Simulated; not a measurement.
# C3H6FNSi at 2 levels of theory: results, times and hardware

C3H6FNSi has 12 atoms, and is taken here with a charge of −1 and with spin multiplicity 2. A run at the RPA@HF/STO-3G level (40 basis functions) needed 0.50 s, on 4 threads of an Intel Xeon Platinum 8375C (Ice Lake).

Neighbour distances include: Si–F 1.59 Å, Si–N 1.76 Å, Si–C 1.76 to 1.85 Å, C–N 1.29 Å. Single point, run with an electronic-structure code. Settings: STO-3G (40 functions); restricted open-shell. RPA@HF (no frozen orbitals) took 0.50 s on 4 threads of an Intel Xeon Platinum 8375C (Ice Lake). Result: energy −553.10867 hartree, correlation energy −0.31497 hartree.

Another geometry was used too. Neighbour distances include: Si–F 1.70 Å, Si–N 1.66 Å, Si–C 1.49 to 1.60 Å, C–N 1.29 Å. No bond of normal length joins C3H4FNSi, H and H, which come within 1.34 Å. The geometry need not be a minimum. Single point, run with an electronic-structure code. Settings: def2-mTZVP (135 functions); unrestricted. wPBEh took 3.9 s on 4 threads of an Intel Xeon Platinum 8375C (Ice Lake). Result: energy −561.46082 hartree.

The RPA@HF/STO-3G run was launched with `dft run in.yaml --threads 4 --pin off --events-out ev --progress --plain --max-ram 10444MiB`.

Each time is the wall time of a single run on a shared host, where other jobs can slow it. The times of the program are those of a development build of December 2026. Unless noted, its times include a search for a lower state from other starts. Results belong to these settings; their convergence is not shown here.
